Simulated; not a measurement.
BaYb2NbRh3: results and run times by method

The system is a crystal of composition BaYb2NbRh3. A run at the r²SCAN level (7 atoms, 8×8×4 k mesh) needed 2.9 min, on 1 thread of an Arm Neoverse V2. Every run below took under five minutes.

Cell: 7 atoms, space group P4mm, edges of 4.235, 4.235 and 9.962 Å, angles of 90°, 25.53 Å³ per atom. Single points with forces and stress, computed with an electronic-structure code. Settings: no spin polarisation. Hardware for each run: 1 thread of an Arm Neoverse V2.

Method  Basis        k mesh  Gap (eV)  Pressure (GPa)  Largest force (eV/Å)  Wall time
PBE     PAW, 420 eV  6×6×2   none      0.0             0.057                 28 s
r²SCAN  PAW, 500 eV  8×8×4   none      −1.8            0.333                 2.9 min

No ratio is drawn from the two times, since the runs differ in settings.

The r²SCAN run was launched with:
    dft run input.yaml --threads 1 --pin off --max-ram 2560MiB --backend cpu --events-out ev --progress --plain --runs-dir out

Each time is the wall time of a single run on a shared host, where other jobs can slow it. The times of the program are those of a development build of December 2026. Results belong to these settings; their convergence is not shown here.
